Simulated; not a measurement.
Na3: results and run times by method

Na3 has 3 atoms, and is taken here as neutral and with spin multiplicity 2. A run at the CCSD(T)/def2-TZVPP level (96 basis functions) took 12 s, on 2 threads of an Arm Neoverse V1, building on an earlier run. Every run below took under a minute.

Neighbour distances: Na–Na 3.22 Å. Single points, computed with an electronic-structure code. Settings: unrestricted; no search from other starts; started from an earlier run. Each run used 2 threads of an Arm Neoverse V1.

Method    Basis                      Energy (hartree)  Correlation energy (hartree)  Wall time  Notes
LDA       def2-TZVP (96 functions)   −484.32975        –                             0.90 s
BLYP      def2-TZVP (96 functions)   −486.87062        –                             2.5 s
B97M-V    def2-TZVP (96 functions)   −486.74883        –                             8.5 s
r²SCAN    def2-TZVP (96 functions)   −486.76960        –                             4.8 s
HF        6-31G (39 functions)       −485.52605        –                             0.20 s
B3LYP     def2-TZVP (96 functions)   −486.90988        –                             2.5 s
HSE06     def2-TZVP (96 functions)   −486.54917        –                             2.5 s
ωB97M-V   def2-TZVP (96 functions)   −486.80818        –                             13 s
PBE-QIDH  def2-TZVP (96 functions)   −486.44695        –                             3.3 s      3 frozen orbitals
MP2       def2-TZVP (96 functions)   −486.07105        −0.51257                      1.1 s      3 frozen orbitals
RPA@PBE   def2-TZVP (96 functions)   −486.34661        −0.80479                      2.6 s      3 frozen orbitals
CCSD(T)   def2-TZVPP (96 functions)  −486.10546        −0.54698                      12 s       3 frozen orbitals

No ratio to LDA/def2-TZVP is drawn for the higher levels, because of different settings or a start from an earlier run. ⟨S²⟩ of the unrestricted determinant reaches 0.99, against 0.75 for a pure spin state.

The CCSD(T)/def2-TZVPP run was launched with:
    dft run in.yaml --threads 2 --pin off --events-out ev --progress --plain --max-ram 4352MiB

Times are wall-clock times, each measured once on a host shared with other jobs, which makes it rough. The program was a development build of December 2026, and later builds may differ in speed. Results belong to these settings; their convergence is not shown here.
